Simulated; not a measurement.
# CH7B2N: results and run times by method

CH7B2N has 11 atoms, and is taken here with a charge of +1 and with spin multiplicity 2. A run at the r²SCAN-D4/def2-SVP level (91 basis functions) took 2.4 s, on 2 threads of an Intel Xeon Platinum 8259CL (Cascade Lake). Every run below took under ten seconds.

Neighbour distances include: C–N 1.43 Å, B–N 1.44 to 1.62 Å, B–C 1.63 Å, N–H 1.02 Å. Single points, computed with an electronic-structure code. Settings: unrestricted. Each run used 2 threads of an Intel Xeon Platinum 8259CL (Cascade Lake).
- r²SCAN-D4 (def2-SVP, 91 functions; no search from other starts): 2.4 s; energy −146.20547 hartree
- HF (STO-3G, 27 functions): 0.22 s; energy −143.70061 hartree

No ratio is drawn from the two times, since the runs differ in settings.

The r²SCAN-D4/def2-SVP run was launched with `dft run input.yaml --threads 2 --pin off --max-ram 4350MiB --events-out events.jsonl --progress --plain --runs-dir runs`.

Times are wall-clock times, each measured once on a host shared with other jobs, which makes it rough. The program was a development build of December 2026, and later builds may differ in speed. Unless noted, its times include a search for a lower state from other starts. Results belong to these settings; their convergence is not shown here.
